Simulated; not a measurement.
# What LDA and CCSD(T) cost for BSnH3F2

BSnH3F2 (SMILES F[B](F)[SnH3]) has 7 atoms, and is taken here as neutral and with spin multiplicity 1. A run at the CCSD(T)/def2-TZVPP level (185 basis functions) finished in 2.0 min, on 2 threads of an Arm Neoverse V1. Every run below took under five minutes.

Neighbour distances: B–Sn 2.27 Å, B–F 1.32 Å, Sn–H 1.70 Å. Single points, run with an electronic-structure code. Settings: core potential. Each run used 2 threads of an Arm Neoverse V1.

| Method | Basis | Energy (hartree) | Correlation energy (hartree) | HOMO–LUMO gap (eV) | Dipole (D) | Wall time | Notes |
| --- | --- | --- | --- | --- | --- | --- | --- |
| LDA | def2-TZVPP (185 functions) | −438.91973 | – | 5.18 | – | 1.4 s |  |
| revPBE-D4 | def2-TZVPP (185 functions) | −440.80383 | – | 5.33 | – | 2.2 s |  |
| B97M-V | def2-TZVPP (185 functions) | −440.77129 | – | 5.84 | – | 8.0 s |  |
| r²SCAN-D4 | def2-TZVPP (185 functions) | −440.80878 | – | 5.85 | 0.55 | 4.8 s | also forces |
| HSE06-D4 | def2-TZVPP (185 functions) | −440.59558 | – | 6.69 | – | 3.2 s |  |
| LC-ωPBE | def2-TZVPP (185 functions) | −440.73632 | – | 12.40 | – | 2.8 s |  |
| PBE0-D4 | def2-TZVPP (185 functions) | −440.60759 | – | 7.47 | – | 2.9 s |  |
| B2PLYP | def2-TZVPP (185 functions) | −440.48623 | – | – | – | 6.0 s | 7 frozen orbitals |
| MP2 | def2-QZVPP (343 functions) | −440.05734 | −1.19262 | – | – | 16 s | 7 frozen orbitals |
| RPA@PBE | def2-TZVPP (185 functions) | −440.19771 | −1.40353 | – | – | 5.5 s | 7 frozen orbitals |
| CCSD(T) | def2-TZVPP (185 functions) | −439.82109 | −0.96813 | – | – | 2.0 min | 7 frozen orbitals |

At the same numerical settings on the same kind of machine, B2PLYP/def2-TZVPP took about 4.4 times as long as LDA/def2-TZVPP, RPA@PBE/def2-TZVPP about 4.1 times and CCSD(T)/def2-TZVPP about 88 times. No ratio to LDA/def2-TZVPP is drawn for r²SCAN-D4/def2-TZVPP or MP2/def2-QZVPP, since the runs differ in settings.

The CCSD(T)/def2-TZVPP run was launched with `dft run in.yaml --threads 2 --pin off --events-out ev --progress --plain --max-ram 4352MiB`.

Each time is the wall time of a single run on a host shared with other jobs, which makes it rough. The times of the program are those of a development build of December 2026. Unless noted, its times include a search for a lower state from other starts. The results hold for the settings shown, and need not be converged.
